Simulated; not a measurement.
# Timings for Au3H6: PBE, MP2 and more

Au3H6 has 9 atoms, and is taken here as neutral and with spin multiplicity 2. A run at the MP2/def2-TZVP level (156 basis functions) took 3.4 s, on 4 threads of an Arm Neoverse V2, building on an earlier run. Every run below took under ten seconds.

Neighbour distances: Au–Au 2.68 to 3.21 Å, Au–H 1.58 to 1.81 Å. Single points, run with an electronic-structure code. Settings: def2-TZVP (156 functions); unrestricted; no search from other starts; core potential; started from an earlier run. Each one ran with 4 threads of an Arm Neoverse V2.

| Method | Energy (hartree) | Correlation energy (hartree) | Dipole (D) | Wall time | Notes |
| --- | --- | --- | --- | --- | --- |
| PBE-D4 | −410.90434 | – | 0.39 | 3.6 s | also forces |
| r²SCAN-D4 | −410.96618 | – | – | 7.5 s |  |
| HF | −407.73085 | – | – | 2.1 s |  |
| PBE0-D4 | −410.75281 | – | – | 6.0 s |  |
| B2PLYP | −410.15471 | – | – | 7.0 s | no frozen orbitals |
| MP2 | −409.18052 | −1.44966 | – | 3.4 s | no frozen orbitals |

No ratio to PBE-D4 is drawn for the higher levels, since the runs differ in settings.

The MP2 run was launched with `dft run in.yaml --threads 4 --pin off --events-out ev --progress --plain --max-ram 3916MiB`.

Times are wall-clock times, each measured once on a host shared with other jobs, which makes it rough. The program was a development build of December 2026, and later builds may differ in speed. Results belong to these settings; their convergence is not shown here.
